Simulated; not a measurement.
# Ti3B4: results and run times by method

The system is a crystal of composition Ti3B4. A relaxation of cell and atoms at the r²SCAN level (7 atoms, 16×16×16 k mesh) needed 7.3 min, on 2 threads of an Arm Neoverse V2. Every run below took under ten minutes.

Starting cell: 7 atoms, space group Immm, edges of 7.215 Å, angles of 155.7°, 153.9° and 36°, 9.70 Å³ per atom. Relaxations of cell and atoms, run with an electronic-structure code. Settings: a 16×16×16 k mesh; no spin polarisation.

| Method | Basis | Relaxed volume (Å³/atom) | Gap (eV) | Wall time | Hardware | Notes |
| --- | --- | --- | --- | --- | --- | --- |
| PBE-D3(BJ) | PAW, 420 eV | 9.41 | none | 4.7 min | 1 thread, Intel Xeon Platinum 8488C (Sapphire Rapids) |  |
| r²SCAN | PAW, 500 eV | 9.68 | none | 7.3 min | 2 threads, Arm Neoverse V2 | also fields on a grid |

No cost ratio is given, since the runs differ in hardware and settings.

The r²SCAN run was launched with `dft run input.yaml --threads 2 --pin off --max-ram 5120MiB --backend cpu --events-out ev --progress --plain --runs-dir out`.

Each time is the wall time of a single run on a host shared with other jobs, which makes it rough. The program was a development build of December 2026, and later builds may differ in speed. Results belong to these settings; their convergence is not shown here.
